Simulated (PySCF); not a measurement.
# How long does PBE0 take for C5H5FN?

C5H5FN (SMILES C=CC[C-](F)C#N) has 12 atoms, and is taken here with a charge of −1 and with spin multiplicity 1. A TDDFT calculation at the PBE0/def2-SVPD level (183 basis functions) took 23 s in PySCF, on 1 thread of an Arm Neoverse V1. Every run below took under a minute.

Neighbour distances: C–F 1.44 Å, C–N 1.17 Å, C–C 1.33 to 1.51 Å, C–H 1.08 to 1.10 Å. TDDFT calculations with polarisability, run with PySCF 2.14.0 (with in-house routines). Settings: def2-SVPD (183 functions); density fitting. Each one ran with 1 thread of an Arm Neoverse V1.

| Method | Lowest singlet excitation (eV) | HOMO–LUMO gap (eV) | Wall time | Notes |
| --- | --- | --- | --- | --- |
| BLYP | 2.69 | 2.50 | 18 s | 3 singlets and 2 triplets; continuum solvent, tetrahydrofuran |
| PBE0 | 2.90 | 3.93 | 23 s | 6 singlets and 2 triplets |

No ratio is drawn from the two times, since the runs differ in settings.

Times are wall-clock times, each measured once on a shared host, where other jobs can slow it. The results hold for the settings shown, and need not be converged.
